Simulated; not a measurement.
# Timings for SiNH2Te: PBE, CCSD(T) and more

SiNH2Te has 5 atoms, and is taken here with a charge of −1 and with spin multiplicity 1. A run at the CCSD(T)/def2-TZVPPD level (178 basis functions) took 2.0 min, on 2 threads of an Arm Neoverse N1. Every run below took under five minutes.

Neighbour distances: Si–Te 2.43 Å, Si–N 1.74 Å, N–H 1.01 Å. Single points, computed with an electronic-structure code. Settings: def2-TZVPPD (178 functions); core potential. Each one ran with 2 threads of an Arm Neoverse N1.

| Method | Energy (hartree) | Correlation energy (hartree) | HOMO–LUMO gap (eV) | Wall time | Notes |
| --- | --- | --- | --- | --- | --- |
| PBE-D4 | −613.39587 | – | – | 3.6 s |  |
| r²SCAN-D4 | −613.65614 | – | – | 8.0 s |  |
| B3LYP-D4 | −613.72915 | – | – | 6.0 s |  |
| PBE0-D4 | −613.43810 | – | 3.83 | 5.5 s |  |
| ωB97M-V | −613.54150 | – | – | 19 s |  |
| CCSD(T) | −612.47626 | −0.81286 | – | 2.0 min | 10 frozen orbitals |

With matching settings and hardware, r²SCAN-D4 took about 2.2 times as long as PBE-D4, ωB97M-V about 5.1 times and CCSD(T) about 33 times.

The CCSD(T) run was launched with `dft run in.yaml --threads 2 --pin off --events-out ev --progress --plain --max-ram 4352MiB`.

Times are wall-clock times, each measured once on a host shared with other jobs, which makes it rough. The program was a development build of December 2026, and later builds may differ in speed. Unless noted, its times include a search for a lower state from other starts. The results hold for the settings shown, and need not be converged.
